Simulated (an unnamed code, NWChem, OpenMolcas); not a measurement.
C2H2Cl2Si: results and run times by method

C2H2Cl2Si (SMILES C#C[SiH](Cl)Cl) has 7 atoms, and is taken here as neutral and with spin multiplicity 1. A run at the CCSD(T)/def2-SVP level (92 basis functions) took 21 s in the unnamed code, on 1 thread of an Arm Neoverse V2.

Neighbour distances include: Si–Cl 2.04 Å, Si–C 1.81 Å, C–C 1.21 Å, Si–H 1.47 Å. Single points, run with the unnamed code. Settings: def2-SVP (92 functions). Hardware for each run: 1 thread of an Arm Neoverse V2.

Method   Energy (hartree)  Correlation energy (hartree)  HOMO–LUMO gap (eV)  Wall time  Notes
BLYP     −1286.85668       –                             5.81                6.6 s
PBE      −1286.27344       –                             5.82                6.6 s
r²SCAN   −1286.77647       –                             6.34                16 s
HF       −1284.44383       –                             14.67               2.9 s
B3LYP    −1286.95063       –                             7.60                8.7 s
HSE06    −1286.36009       –                             7.26                9.9 s
ωB97M-V  −1286.82055       –                             12.41               79 s
B2PLYP   −1286.40378       –                             –                   14 s       17 frozen orbitals
MP2      −1285.04448       −0.60065                      –                   3.9 s      17 frozen orbitals
RPA@PBE  −1285.37112       −0.96780                      –                   12 s       17 frozen orbitals
CCSD(T)  −1285.10796       −0.66413                      –                   21 s       17 frozen orbitals

With matching settings and hardware, B2PLYP took about 2.2 times as long as PBE, MP2 about 0.59 times and RPA@PBE about 1.8 times. A ratio under one can come from fewer iterations or a quieter host. No ratio to PBE is drawn for r²SCAN or CCSD(T), since the runs differ in settings. MP2 gives 90 % of the correlation energy of CCSD(T).

The geometry is the same as above. Single points, run with OpenMolcas 26.06. Settings: def2-SVP (92 functions). Hardware for each run: 1 thread of an Intel Xeon 6975P-C (Granite Rapids).

Method   Energy (hartree)  Correlation energy (hartree)  HOMO–LUMO gap (eV)  Dipole (D)  Notes
PBE      −1286.27344       –                             5.82                1.71        also forces
r²SCAN   −1286.77644       –                             6.34                1.90        also forces
HF       −1284.44383       –                             14.67               2.19        also forces
B3LYP    −1286.95063       –                             7.60                1.78        also forces
B2PLYP   −1286.40378       –                             –                   –           17 frozen orbitals
MP2      −1285.04448       −0.60065                      –                   –           17 frozen orbitals
CCSD(T)  −1285.10796       −0.66413                      –                   –           17 frozen orbitals

MP2 gives 90 % of the correlation energy of CCSD(T).

The geometry is the same as above. Single points, computed with NWChem 7.3.0. Settings: def2-SVP (92 functions). Each run used 1 thread of an Intel Xeon at 2.3 GHz.

Method   Energy (hartree)  Correlation energy (hartree)  HOMO–LUMO gap (eV)  Dipole (D)  Notes
PBE      −1286.27344       –                             5.82                1.71        also forces
HF       −1284.44383       –                             –                   2.19        also forces
B3LYP    −1286.95063       –                             –                   –           also forces
MP2      −1285.04448       −0.60065                      –                   –           17 frozen orbitals; also forces
CCSD(T)  −1285.10796       −0.66413                      –                   –           17 frozen orbitals

On like hardware and at like settings, B3LYP took about as long as PBE. No ratio to PBE is drawn for MP2 or CCSD(T), since the runs differ in settings. MP2 gives 90 % of the correlation energy of CCSD(T).

The CCSD(T) (unnamed code) run was launched with:
    dft run molecule.yaml --threads 1 --pin off --max-ram 3480MiB --events-out events.jsonl --progress --plain --runs-dir runs

Times are wall-clock times, each measured once on a shared host, where other jobs can slow it. The times of the unnamed code are those of a development build of December 2026. Unless noted, its times include a search for a lower state from other starts. Results belong to these settings; their convergence is not shown here.
